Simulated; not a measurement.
# K4RuN6O12 at 3 levels of theory: results, times and hardware

The system is a periodic cell of composition K4RuN6O12. A run at the HSE06 level (23 atoms, 2×2×2 k mesh) finished in 1.8 min, on 6 threads of an AMD EPYC 9R45 (Zen 5). Every run below took under five minutes.

Cell: 23 atoms, space group R-3, edges of 8.582 Å, angles of 51.1°, 15.38 Å³ per atom. Single points with forces, stress, DOS, Bader charges, populations and fields on a grid, run with an electronic-structure code. Settings: no spin polarisation. Each run used 6 threads of an AMD EPYC 9R45 (Zen 5).

| Method | Basis | k mesh | Gap (eV) | Pressure (GPa) | Largest force (eV/Å) | Wall time | Notes |
| --- | --- | --- | --- | --- | --- | --- | --- |
| r²SCAN | PAW (an earlier set), 500 eV | 4×4×4 | 2.77 | 0.0 | 0.006 | 42 s | also bands on a path |
| HSE06 | PAW (an earlier set), 420 eV | 2×2×2 | 4.06 | −1.4 | 1.005 | 1.8 min | also bands on a path |
| PBE0 | PAW (an earlier set), 420 eV | 2×2×2 | 4.83 | −1.4 | 1.008 | 63 s |  |

No ratio to r²SCAN is drawn for HSE06 or PBE0, since the runs differ in settings.

Starting cell: 23 atoms, space group R-3, edges of 8.595 Å, angles of 52.2°, 15.96 Å³ per atom. Relaxation of cell and atoms, run with an electronic-structure code. Settings: plane waves to 500 eV with PAW (an earlier set); a 2×2×2 k mesh; no spin polarisation. r²SCAN took 22 s on 6 threads of an AMD EPYC 9R45 (Zen 5). Result: relaxed volume 15.38 Å³/atom, gap 2.77 eV.

The HSE06 run was launched with `dft run input.yaml --threads 6 --pin off --max-ram 14336MiB --backend cpu --events-out ev --progress --plain --runs-dir out`.

Each time is the wall time of a single run on a host shared with other jobs, which makes it rough. The program was a development build of December 2026, and later builds may differ in speed. Gaps are read on the k mesh, which can miss the band edges. The results hold for the settings shown, and need not be converged.
